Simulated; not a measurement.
Timings for Rh5: PBE, RPA@PBE and more

Rh5 has 5 atoms, and is taken here as neutral and with spin multiplicity 2. A run at the RPA@PBE/def2-TZVP level (200 basis functions) needed 55 s, on 4 threads of an Arm Neoverse V2, building on an earlier run. Every run below took under five minutes.

Neighbour distances: Rh–Rh 2.49 to 2.63 Å. Single points, computed with an electronic-structure code. Settings: def2-TZVP (200 functions); unrestricted; no search from other starts; core potential; started from an earlier run. Each run used 4 threads of an Arm Neoverse V2.

Method     Energy (hartree)  Correlation energy (hartree)  Dipole (D)  Wall time  Notes
PBE-D4     −553.02050        –                             0.06        68 s       also forces
revPBE-D4  −553.21040        –                             –           55 s
r²SCAN-D4  −553.04537        –                             –           2.0 min
BHLYP-D4   −552.15079        –                             –           2.4 min
LC-ωPBE    −552.76515        –                             –           1.7 min
PBE0-D4    −552.72420        –                             –           2.6 min
MP2        −550.86264        −2.20609                      –           56 s       no frozen orbitals
RPA@PBE    −551.70800        −3.67720                      –           55 s       no frozen orbitals

No ratio to PBE-D4 is drawn for the higher levels, since the runs differ in settings. ⟨S²⟩ of the unrestricted determinant reaches 6.08, against 0.75 for a pure spin state.

The RPA@PBE run was launched with:
    dft run in.yaml --threads 4 --pin off --events-out ev --progress --plain --max-ram 4787MiB

Each time is the wall time of a single run on a host shared with other jobs, which makes it rough. The program was a development build of December 2026, and later builds may differ in speed. Results belong to these settings; their convergence is not shown here.
